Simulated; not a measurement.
# How long does full CI take for B3?

B3 has 3 atoms, and is taken here as neutral and with spin multiplicity 4, which need not be its ground state. A run at the full CI/6-31G level (27 basis functions) finished in 35 s, on one NVIDIA H100 GPU and 2 threads of an AMD EPYC 7R13 (Zen 3). Every run below took under five minutes.

Neighbour distances: B–B 1.52 Å. The geometry need not be a minimum. Single points, run with an electronic-structure code.

| Method | Basis | Energy (hartree) | Correlation energy (hartree) | Wall time | Hardware | Notes |
| --- | --- | --- | --- | --- | --- | --- |
| LDA | cc-pVDZ (42 functions) | −73.35858 | – | 1.5 s | 1 thread, Arm Neoverse V1 | unrestricted |
| PBE | cc-pVDZ (42 functions) | −74.10104 | – | 3.8 s | 1 thread, Arm Neoverse V1 | unrestricted |
| B97M-V | cc-pVDZ (42 functions) | −74.26166 | – | 13 s | 1 thread, Arm Neoverse V1 | unrestricted |
| r²SCAN | cc-pVDZ (42 functions) | −74.17936 | – | 8.0 s | 1 thread, Arm Neoverse V1 | unrestricted |
| HF | cc-pVDZ (42 functions) | −73.77359 | – | 1.7 s | 1 thread, Arm Neoverse V1 | unrestricted |
| B3LYP | cc-pVDZ (42 functions) | −74.22784 | – | 1.6 s | 1 thread, Arm Neoverse V1 | unrestricted |
| PBE0 | cc-pVDZ (42 functions) | −74.11099 | – | 1.4 s | 1 thread, Arm Neoverse V1 | unrestricted |
| ωB97M-V | cc-pVDZ (42 functions) | −74.17206 | – | 4.3 s | 1 thread, Arm Neoverse V1 | unrestricted |
| B2PLYP | cc-pVDZ (42 functions) | −74.12678 | – | 3.4 s | 1 thread, Arm Neoverse V1 | 3 frozen orbitals; unrestricted |
| MP2 | 6-31G (27 functions) | −73.85075 | −0.08461 | 0.84 s | 1 thread, Arm Neoverse V1 | 3 frozen orbitals; unrestricted; density fitting; scalar-relativistic |
| RPA@PBE | cc-pVDZ (42 functions) | −74.08477 | −0.34271 | 6.0 s | 1 thread, Arm Neoverse V1 | 3 frozen orbitals; unrestricted |
| MRCISD+Q(9,11) | cc-pVDZ (42 functions) | −73.98035 | – | 1.8 min | 1 thread, Arm Neoverse V1 | frozen core; restricted open-shell |
| CCSD(T) | cc-pVDZ (42 functions) | −73.97497 | −0.21575 | 5.5 s | 1 thread, Arm Neoverse V1 | 3 frozen orbitals; restricted open-shell |
| CCSDT(Q) | cc-pVDZ (42 functions) | −73.98041 | −0.22119 | 30 s | 1 thread, Arm Neoverse V1 | 3 frozen orbitals; restricted open-shell |
| full CI | 6-31G (27 functions) | −73.90007 | – | 35 s | 1 × NVIDIA H100 + 2 threads, AMD EPYC 7R13 (Zen 3) | 3 frozen orbitals; restricted open-shell |

No ratio to PBE/cc-pVDZ is drawn for the higher levels, because of different hardware or settings or searches for a lower state. ⟨S²⟩ of the unrestricted determinant reaches 4.42, against 3.75 for a pure spin state. CCSDT(Q)/cc-pVDZ lies 5.44 millihartree below CCSD(T)/cc-pVDZ.

The full CI/6-31G run was launched with `dft run in.yaml --threads 2 --pin off --events-out ev --progress --plain --max-ram 15360MiB --backend cuda --devices 0, --max-vram 18GiB`.

Each time is the wall time of a single run on a shared host, where other jobs can slow it. Other jobs may have used the GPU too. The times of the program are those of a development build of December 2026. Unless noted, its times include a search for a lower state from other starts. Results belong to these settings; their convergence is not shown here.
